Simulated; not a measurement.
# WH2F6 at 2 levels of theory: results, times and hardware

WH2F6 has 9 atoms, and is taken here as neutral and with spin multiplicity 1. A geometry optimisation at the PBE0/def2-SVP level (126 basis functions) needed 31 s, on 4 threads of an Intel Xeon Platinum 8259CL (Cascade Lake).

Neighbour distances at the start: W–F 1.84 Å, H–H 0.72 Å. No bond of normal length joins WF6 and H2, which come within 2.13 Å. Geometry optimisation, computed with an electronic-structure code. Settings: def2-SVP (126 functions); core potential. PBE0 took 31 s on 4 threads of an Intel Xeon Platinum 8259CL (Cascade Lake). Result: energy −666.53833 hartree, dipole 0.08 D.

Neighbour distances at the start: W–F 1.86 Å, H–H 0.72 Å. No bond of normal length joins WF6 and H2, which come within 2.13 Å. Geometry optimisation, computed with an electronic-structure code. Settings: def2-SVP (126 functions); core potential. PBE-D4 took 13 s on 4 threads of an Arm Neoverse V1. Result: energy −666.64384 hartree, dipole 0.11 D.

The PBE0 run was launched with `dft run input.yaml --threads 4 --pin off --max-ram 5120MiB --backend cpu --events-out ev --progress --plain --runs-dir out`.

Times are wall-clock times, each measured once on a host shared with other jobs, which makes it rough. The times of the program are those of a development build of December 2026. Unless noted, its times include a search for a lower state from other starts. Results belong to these settings; their convergence is not shown here.
